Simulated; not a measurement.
# How long does HSE06 take for In33P32?

The system is a supercell of composition In33P32. A run at the HSE06 level (65 atoms, 1×1×1 shifted k mesh) needed 2.0 min, on one NVIDIA H100 GPU and 4 threads of an AMD EPYC 7R13 (Zen 3).

Cell: 65 atoms, edges of 11.756 Å, angles of 90°, 25.00 Å³ per atom. Single points with forces, populations and analysis of states, computed with an electronic-structure code. Settings: a 1×1×1 shifted k mesh; spin-polarised; symmetry off.
- LDA (plane waves to 420 eV with PAW): 28 s on one NVIDIA H100 GPU and 2 threads of an AMD EPYC 7R13 (Zen 3); no gap, largest force 0.069 eV/Å, net moment 0.00 μB
- PBE (plane waves to 420 eV with PAW): 28 s on one NVIDIA H100 GPU and 2 threads of an AMD EPYC 7R13 (Zen 3); gap 0.06 eV, largest force 0.086 eV/Å, net moment 0.88 μB
- r²SCAN (plane waves to 500 eV with PAW): 37 s on one NVIDIA H100 GPU and 2 threads of an AMD EPYC 7R13 (Zen 3); gap 0.10 eV, largest force 0.056 eV/Å, net moment 0.99 μB
- HSE06 (plane waves to 420 eV with PAW; also fields on a grid): 2.0 min on one NVIDIA H100 GPU and 4 threads of an AMD EPYC 7R13 (Zen 3); largest force 0.083 eV/Å

No ratio to PBE is drawn for r²SCAN or HSE06, since the runs differ in hardware or settings. At one k point in this cell, the results of HSE06 may be off.

The HSE06 run was launched with `dft run in.yaml --threads 4 --pin off --max-ram 61750MiB --runs-dir r --events-out ev --progress --plain --backend cuda --devices 0, --max-vram 37GiB`.

Each time is the wall time of a single run on a host shared with other jobs, which makes it rough. Other jobs may have used the GPU too. The program was a development build of December 2026, and later builds may differ in speed. With spin, its times can include a search for a lower state. Gaps lie between the cell's highest filled and lowest empty level on the k mesh. The 1×1×1 mesh is coarse, and a denser one would cost more. Some runs may not have reached the lowest state. The results hold for the settings shown, and need not be converged.
